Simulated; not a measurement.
# How long does r²SCAN take for Ti3WC4?

The system is a crystal of composition Ti3WC4. A run at the r²SCAN level (8 atoms, 8×8×12 k mesh) needed 23 s, on 4 threads of an AMD EPYC 9R45 (Zen 5).

Cell: 8 atoms, space group Cmmm, edges of 5.307, 5.307 and 3.065 Å, angles of 90°, 90° and 109.2°, 10.19 Å³ per atom. Single points with forces and stress, computed with an electronic-structure code. Settings: no spin polarisation. Each run used 4 threads of an AMD EPYC 9R45 (Zen 5).
- LDA (plane waves to 420 eV with PAW; 8×8×12 mesh; also bands on a path, DOS, Bader charges, populations and fields on a grid): 17 s; no gap, pressure −13.4 GPa, largest force 0.082 eV/Å
- PBE (plane waves to 420 eV with PAW; 4×4×6 mesh): 0.51 s; no gap, pressure 0.1 GPa, largest force 0.033 eV/Å
- r²SCAN (plane waves to 500 eV with PAW; 8×8×12 mesh; also bands on a path, DOS, Bader charges, populations and fields on a grid): 23 s; no gap, pressure −1.7 GPa, largest force 0.077 eV/Å

No ratio to PBE is drawn for r²SCAN, since the runs differ in settings.

The r²SCAN run was launched with `dft run input.yaml --threads 4 --pin off --max-ram 8192MiB --backend cpu --events-out ev --progress --plain --runs-dir out`.

Times are wall-clock times, each measured once on a shared host, where other jobs can slow it. The times of the program are those of a development build of December 2026. Results belong to these settings; their convergence is not shown here.
